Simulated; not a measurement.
# C2H6N2S at 2 levels of theory: results, times and hardware

C2H6N2S has 11 atoms, and is taken here with a charge of −1 and with spin multiplicity 2. A run at the PBE-QIDH/6-31G* level (86 basis functions) finished in 8.5 s, on 4 threads of an Arm Neoverse V1. Every run below took under a minute.

Neighbour distances include: C–S 1.81 Å, C–N 1.27 to 1.36 Å, C–C 1.51 Å, S–H 1.34 Å. Single point with forces, computed with an electronic-structure code. Settings: 6-31G* (86 functions); unrestricted. PBE-QIDH (9 frozen orbitals) took 8.5 s on 4 threads of an Arm Neoverse V1. Result: energy −586.82744 hartree.

Another geometry was used too. Neighbour distances include: C–S 1.52 Å, C–N 1.35 to 1.49 Å, C–C 1.62 Å, S–H 1.06 Å. The geometry need not be a minimum. Single point, run with an electronic-structure code. Settings: aug-cc-pVDZ (173 functions); unrestricted. ωB97X-V took 41 s on 4 threads of an Arm Neoverse V1. Result: energy −586.99064 hartree.

The PBE-QIDH/6-31G* run was launched with `dft run in.yaml --threads 4 --pin off --events-out ev --progress --plain --max-ram 10444MiB`.

Times are wall-clock times, each measured once on a shared host, where other jobs can slow it. The program was a development build of December 2026, and later builds may differ in speed. Unless noted, its times include a search for a lower state from other starts. Results belong to these settings; their convergence is not shown here.
